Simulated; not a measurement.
# The cost of calculations on MoH4SO4

MoH4SO4 has 10 atoms, and is taken here as neutral and with spin multiplicity 3, which need not be its ground state. A run at the r²SCAN-D4/def2-SVP level (125 basis functions) finished in 7.8 s, on 2 threads of an Arm Neoverse V1. Every run below took under a minute.

Neighbour distances: Mo–S 3.17 Å, Mo–O 1.68 to 1.78 Å, S–H 1.33 Å, O–H 0.96 Å. Single points, run with an electronic-structure code. Settings: unrestricted. Hardware for each run: 2 threads of an Arm Neoverse V1.
- r²SCAN-D4 (def2-SVP, 125 functions; no search from other starts; core potential): 7.8 s; energy −769.19793 hartree
- HF (STO-3G, 60 functions): 15 s; energy −4626.80498 hartree

No cost ratio is given, since the runs differ in settings. ⟨S²⟩ of the unrestricted determinant reaches 2.50, against 2.00 for a pure spin state.

The r²SCAN-D4/def2-SVP run was launched with `dft run input.yaml --threads 2 --pin off --max-ram 5220MiB --events-out events.jsonl --progress --plain --runs-dir runs`.

Times are wall-clock times, each measured once on a host shared with other jobs, which makes it rough. The program was a development build of December 2026, and later builds may differ in speed. Unless noted, its times include a search for a lower state from other starts. The results hold for the settings shown, and need not be converged.
